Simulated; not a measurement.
# What PBE and HSE06 cost for La3InN4

The system is a crystal of composition La3InN4. A run at the HSE06 level (8 atoms, 4×4×2 k mesh) needed 2.8 min, on 4 threads of an Arm Neoverse V2.

Cell: 8 atoms, space group Pm, edges of 5.817, 3.961 and 7.008 Å, angles of 90°, 89.9° and 90°, 20.18 Å³ per atom. Single points with forces, stress and bands on a path, computed with an electronic-structure code. Settings: no spin polarisation. Each one ran with 4 threads of an Arm Neoverse V2.
- PBE (plane waves to 420 eV with PAW; 4×6×4 mesh; also fields on a grid): 20 s; gap 0.66 eV, pressure 1.1 GPa, largest force 0.191 eV/Å
- r²SCAN (plane waves to 500 eV with PAW; 4×6×4 mesh): 19 s; gap 0.92 eV, pressure 0.0 GPa, largest force 0.007 eV/Å
- HSE06 (plane waves to 420 eV with PAW; 4×4×2 mesh): 2.8 min; gap 1.60 eV, pressure −0.9 GPa, largest force 0.118 eV/Å
- PBE0 (plane waves to 420 eV with PAW; 4×4×2 mesh; also fields on a grid): 2.7 min; gap 2.28 eV, pressure −0.8 GPa, largest force 0.128 eV/Å

No ratio to PBE is drawn for r²SCAN, HSE06 or PBE0, since the runs differ in settings.

Starting cell: 8 atoms, space group Pm, edges of 5.881, 3.977 and 7.000 Å, angles of 90°, 20.46 Å³ per atom. Relaxation of cell and atoms, computed with an electronic-structure code. Further output: fields on a grid. Settings: plane waves to 500 eV with PAW; a 4×6×4 k mesh; no spin polarisation. r²SCAN took 84 s on 4 threads of an Arm Neoverse V2. Result: relaxed volume 20.18 Å³/atom, gap 0.92 eV.

The HSE06 run was launched with `dft run input.yaml --threads 4 --pin off --max-ram 6451MiB --backend cpu --events-out ev --progress --plain --runs-dir out`.

Each time is the wall time of a single run on a shared host, where other jobs can slow it. The program was a development build of December 2026, and later builds may differ in speed. Gaps are read on the k mesh, which can miss the band edges. Results belong to these settings; their convergence is not shown here.
